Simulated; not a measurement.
# What HF and r²SCAN cost for C5H12OS

C5H12OS (SMILES COC(C)CCS) has 19 atoms, and is taken here as neutral and with spin multiplicity 1. A run at the r²SCAN-D4/def2-SVP level (162 basis functions) finished in 2.8 s, on 4 threads of an Arm Neoverse V1. Every run below took under ten seconds.

Neighbour distances include: C–S 1.83 Å, C–O 1.40 to 1.42 Å, C–C 1.52 to 1.53 Å, S–H 1.33 Å. Single points, computed with an electronic-structure code. Each run used 4 threads of an Arm Neoverse V1.

| Method | Basis | Energy (hartree) | Wall time | Notes |
| --- | --- | --- | --- | --- |
| r²SCAN-D4 | def2-SVP (162 functions) | −670.64100 | 2.8 s | no search from other starts |
| HF | STO-3G (51 functions) | −661.04191 | 0.24 s |  |

No cost ratio is given, since the runs differ in settings.

The r²SCAN-D4/def2-SVP run was launched with `dft run input.yaml --threads 4 --pin off --max-ram 7830MiB --events-out events.jsonl --progress --plain --runs-dir runs`.

Each time is the wall time of a single run on a shared host, where other jobs can slow it. The program was a development build of December 2026, and later builds may differ in speed. Unless noted, its times include a search for a lower state from other starts. Results belong to these settings; their convergence is not shown here.
